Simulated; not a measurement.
How long does CCSD(T) take for AuSi2?

AuSi2 has 3 atoms, and is taken here as neutral and with spin multiplicity 2. A run at the CCSD(T)/def2-TZVPD level (129 basis functions) took 10 s, on 4 threads of an Arm Neoverse V2, building on an earlier run. Every run below took under a minute.

Neighbour distances: Au–Si 2.40 Å, Si–Si 2.22 Å. Single points, computed with an electronic-structure code. Settings: unrestricted; core potential. Hardware for each run: 4 threads of an Arm Neoverse V2.

Method      Basis                       Energy (hartree)  Correlation energy (hartree)  Wall time  Notes
LDA         def2-TZVP (114 functions)   −712.20798        –                             1.8 s      no search from other starts; started from an earlier run
PBE-D4      def2-TZVP (114 functions)   −714.45263        –                             3.7 s      no search from other starts; started from an earlier run
r²SCAN-D4   def2-TZVP (114 functions)   −714.69538        –                             12 s       no search from other starts; started from an earlier run
B3LYP-D4    def2-TZVP (114 functions)   −714.77663        –                             4.4 s      no search from other starts; started from an earlier run
LC-ωPBE     def2-TZVP (114 functions)   −714.47564        –                             5.5 s      no search from other starts; started from an earlier run
r²SCAN0-D4  def2-TZVP (114 functions)   −714.61858        –                             11 s       no search from other starts; started from an earlier run
PBE-QIDH    def2-mTZVPP (90 functions)  −713.95793        –                             17 s       10 frozen orbitals; also forces
MP2         def2-TZVP (114 functions)   −713.24328        −0.64162                      2.5 s      10 frozen orbitals; no search from other starts; started from an earlier run
RPA@PBE     def2-TZVP (114 functions)   −713.46423        −0.91982                      3.4 s      10 frozen orbitals; no search from other starts; started from an earlier run
CCSD(T)     def2-TZVPD (129 functions)  −713.25718        −0.65453                      10 s       10 frozen orbitals; no search from other starts; started from an earlier run

No ratio to PBE-D4/def2-TZVP is drawn for the higher levels, because of different settings or a start from an earlier run.

The CCSD(T)/def2-TZVPD run was launched with:
    dft run in.yaml --threads 4 --pin off --events-out ev --progress --plain --max-ram 3916MiB

Times are wall-clock times, each measured once on a host shared with other jobs, which makes it rough. The program was a development build of December 2026, and later builds may differ in speed. Unless noted, its times include a search for a lower state from other starts. The results hold for the settings shown, and need not be converged.
